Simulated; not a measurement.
C2H5Br3NNb: results and run times by method

C2H5Br3NNb has 12 atoms, and is taken here with a charge of +1 and with spin multiplicity 2. A run at the PBE0-D4/def2-TZVP level (307 basis functions) finished in 74 s, on 4 threads of an Arm Neoverse V2. Every run below took under five minutes.

Neighbour distances include: Nb–Br 2.46 Å, Nb–N 1.74 Å, C–N 1.43 Å, C–C 1.53 Å. Single points, computed with an electronic-structure code. Settings: def2-TZVP (307 functions); unrestricted; no search from other starts; core potential. Each one ran with 4 threads of an Arm Neoverse V2.

Method     Energy (hartree)  Wall time  Notes
PBE-D4     −7912.10218       18 s       started from an earlier run
r²SCAN-D4  −7913.30275       80 s       started from an earlier run
PBE0-D4    −7912.31765       74 s

No ratio to PBE-D4 is drawn for r²SCAN-D4 or PBE0-D4, because of different settings or a start from an earlier run.

The PBE0-D4 run was launched with:
    dft run in.yaml --threads 4 --pin off --events-out ev --progress --plain --max-ram 4787MiB

Times are wall-clock times, each measured once on a host shared with other jobs, which makes it rough. The program was a development build of December 2026, and later builds may differ in speed. The results hold for the settings shown, and need not be converged.
